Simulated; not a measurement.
# C8H24Al2N2: results and run times by method

C8H24Al2N2 has 36 atoms, and is taken here as neutral and with spin multiplicity 3, which need not be its ground state. A run at the PBE0-D4/def2-SVP level (296 basis functions) finished in 65 s, on 4 threads of an Arm Neoverse V2. Every run below took under five minutes.

Neighbour distances include: Al–Al 2.84 Å, Al–N 1.97 to 1.98 Å, Al–C 1.98 Å, C–C 1.54 Å. Single points, run with an electronic-structure code. Settings: def2-SVP (296 functions); unrestricted; no search from other starts. Each one ran with 4 threads of an Arm Neoverse V2.
- PBE-D4 (started from an earlier run): 23 s; energy −912.32324 hartree
- r²SCAN-D4 (started from an earlier run): 1.7 min; energy −912.84731 hartree
- PBE0-D4: 65 s; energy −912.42649 hartree

No ratio to PBE-D4 is drawn for r²SCAN-D4 or PBE0-D4, because of different settings or a start from an earlier run.

The PBE0-D4 run was launched with `dft run in.yaml --threads 4 --pin off --events-out ev --progress --plain --max-ram 6963MiB`.

Times are wall-clock times, each measured once on a host shared with other jobs, which makes it rough. The program was a development build of December 2026, and later builds may differ in speed. Results belong to these settings; their convergence is not shown here.
